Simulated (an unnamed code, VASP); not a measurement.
# NaTl at 2 levels of theory: results, times and hardware

The system is a crystal of composition NaTl. A relaxation of cell and atoms at the r²SCAN level (2 atoms, 6×6×6 k mesh) took 17 s in the unnamed code, on 1 thread of an Intel Xeon 6975P-C (Granite Rapids).

Starting cell: 2 atoms, space group F-43m, edges of 4.452 Å, angles of 60°, 31.21 Å³ per atom. Relaxation of cell and atoms, run with the unnamed code. Settings: plane waves to 500 eV with PAW; a 6×6×6 k mesh; no spin polarisation. r²SCAN took 17 s on 1 thread of an Intel Xeon 6975P-C (Granite Rapids). Result: relaxed volume 41.71 Å³/atom, no gap.

Another cell: 2 atoms, space group F-43m, edges of 4.949 Å, angles of 60°, 42.85 Å³ per atom. Single point with fields on a grid, run with VASP 6.6.1. Settings: plane waves to 500 eV with PAW (Na_pv, Tl_d); a 6×6×6 k mesh; no spin polarisation; PBE. Result: no gap, pressure 0.4 GPa.

A busy host probably lengthened the run of PBE.

The r²SCAN run was launched with `dft run input.yaml --threads 1 --pin off --max-ram 2560MiB --backend cpu --events-out ev --progress --plain --runs-dir out`.

Times are wall-clock times, each measured once on a shared host, where other jobs can slow it. The unnamed code was a development build of December 2026, and later builds may differ in speed. The results hold for the settings shown, and need not be converged.
